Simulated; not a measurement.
C3H9NOZn at 2 levels of theory: results, times and hardware

C3H9NOZn has 15 atoms, and is taken here as neutral and with spin multiplicity 1. A run at the r²SCAN-D4/def2-SVP level (146 basis functions) took 4.2 s, on 2 threads of an Arm Neoverse V2. Every run below took under ten seconds.

Neighbour distances include: Zn–O 2.33 Å, Zn–N 1.86 Å, Zn–C 2.01 Å, C–O 1.41 to 1.43 Å. Single points, computed with an electronic-structure code. Each run used 2 threads of an Arm Neoverse V2.

Method     Basis                     Energy (hartree)  HOMO–LUMO gap (eV)  Wall time  Notes
r²SCAN-D4  def2-SVP (146 functions)  −2028.46475       3.96                4.2 s      no search from other starts
HF         STO-3G (52 functions)     −2002.29459       –                   1.6 s

No cost ratio is given, since the runs differ in settings.

The r²SCAN-D4/def2-SVP run was launched with:
    dft run input.yaml --threads 2 --pin off --max-ram 6090MiB --events-out events.jsonl --progress --plain --runs-dir runs

Each time is the wall time of a single run on a host shared with other jobs, which makes it rough. The times of the program are those of a development build of December 2026. Unless noted, its times include a search for a lower state from other starts. The results hold for the settings shown, and need not be converged.
